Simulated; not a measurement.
# The cost of calculations on Si2NH6OF

Si2NH6OF (SMILES N[SiH](F)[SiH2]O) has 11 atoms, and is taken here as neutral and with spin multiplicity 1. A run at the CCSD(T)/def2-TZVPP level (261 basis functions) finished in 51 s, on 4 threads of an Intel Xeon 6975P-C (Granite Rapids).

Neighbour distances include: Si–Si 2.35 Å, Si–F 1.61 Å, Si–O 1.66 Å, Si–N 1.71 Å. Single points, run with an electronic-structure code. Each run used 4 threads of an Intel Xeon 6975P-C (Granite Rapids).

| Method | Basis | Energy (hartree) | Correlation energy (hartree) | HOMO–LUMO gap (eV) | Dipole (D) | Wall time | Notes |
| --- | --- | --- | --- | --- | --- | --- | --- |
| PBE-D4 | def2-TZVPP (261 functions) | −812.13801 | – | 5.20 | 2.80 | 2.1 s | also forces |
| r²SCAN-D4 | def2-TZVPP (261 functions) | −812.52022 | – | 5.83 | 2.82 | 2.9 s | also forces |
| B3LYP-D4 | def2-TZVPP (261 functions) | −812.74035 | – | 6.94 | 2.76 | 3.5 s | also forces |
| PBE0-D4 | def2-TZVPP (261 functions) | −812.19988 | – | 7.34 | – | 2.2 s |  |
| ωB97X-V | def2-TZVPP (261 functions) | −812.51118 | – | 11.69 | – | 5.0 s |  |
| B2PLYP | def2-TZVPP (261 functions) | −812.29538 | – | – | – | 3.6 s | 13 frozen orbitals |
| MP2 | def2-QZVPP (491 functions) | −811.44305 | −1.02731 | – | – | 16 s | 13 frozen orbitals |
| CCSD(T) | def2-TZVPP (261 functions) | −811.40515 | −1.01948 | – | – | 51 s | 13 frozen orbitals |

On like hardware and at like settings, r²SCAN-D4/def2-TZVPP took about 1.4 times as long as PBE-D4/def2-TZVPP, and B3LYP-D4/def2-TZVPP about 1.7 times. No ratio to PBE-D4/def2-TZVPP is drawn for the other higher levels, since the runs differ in settings.

The CCSD(T)/def2-TZVPP run was launched with `dft run in.yaml --threads 4 --pin off --events-out ev --progress --plain --max-ram 10444MiB`.

Times are wall-clock times, each measured once on a host shared with other jobs, which makes it rough. The times of the program are those of a development build of December 2026. Unless noted, its times include a search for a lower state from other starts. The results hold for the settings shown, and need not be converged.
